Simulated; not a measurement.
# NiN6H18: results and run times by method

NiN6H18 has 25 atoms, and is taken here with a charge of +3 and with spin multiplicity 2. A run at the MP2/def2-TZVP level (339 basis functions) needed 87 s, on 6 threads of an Intel Xeon at 2.7 GHz, building on an earlier run.

Neighbour distances: Ni–N 2.01 to 2.27 Å, N–H 1.04 Å. Single points, run with an electronic-structure code. Settings: unrestricted; no search from other starts. Each run used 6 threads of an Intel Xeon at 2.7 GHz.

| Method | Basis | Energy (hartree) | Correlation energy (hartree) | Wall time | Notes |
| --- | --- | --- | --- | --- | --- |
| BLYP-D4 | def2-TZVP (339 functions) | −1846.86291 | – | 9.0 s | started from an earlier run |
| PBE-D4 | def2-TZVP (339 functions) | −1846.23571 | – | 9.0 s | started from an earlier run |
| r²SCAN-D4 | def2-TZVP (339 functions) | −1846.68121 | – | 18 s | started from an earlier run; also forces |
| HSE06-D4 | def2-TZVP (339 functions) | −1846.20910 | – | 27 s | started from an earlier run |
| PBE0-D4 | def2-TZVP (339 functions) | −1846.23284 | – | 35 s | started from an earlier run |
| B2GP-PLYP | def2-mTZVP (201 functions) | −1845.96158 | – | 1.7 min | 11 frozen orbitals; also forces |
| MP2 | def2-TZVP (339 functions) | −1845.11296 | −1.92264 | 87 s | 11 frozen orbitals; started from an earlier run |

No ratio to PBE-D4/def2-TZVP is drawn for the higher levels, because of different settings or a start from an earlier run. ⟨S²⟩ of the unrestricted determinant reaches 0.92, against 0.75 for a pure spin state.

The MP2/def2-TZVP run was launched with `dft run in.yaml --threads 6 --pin off --events-out ev --progress --plain --max-ram 7833MiB`.

Times are wall-clock times, each measured once on a shared host, where other jobs can slow it. The times of the program are those of a development build of December 2026. Results belong to these settings; their convergence is not shown here.
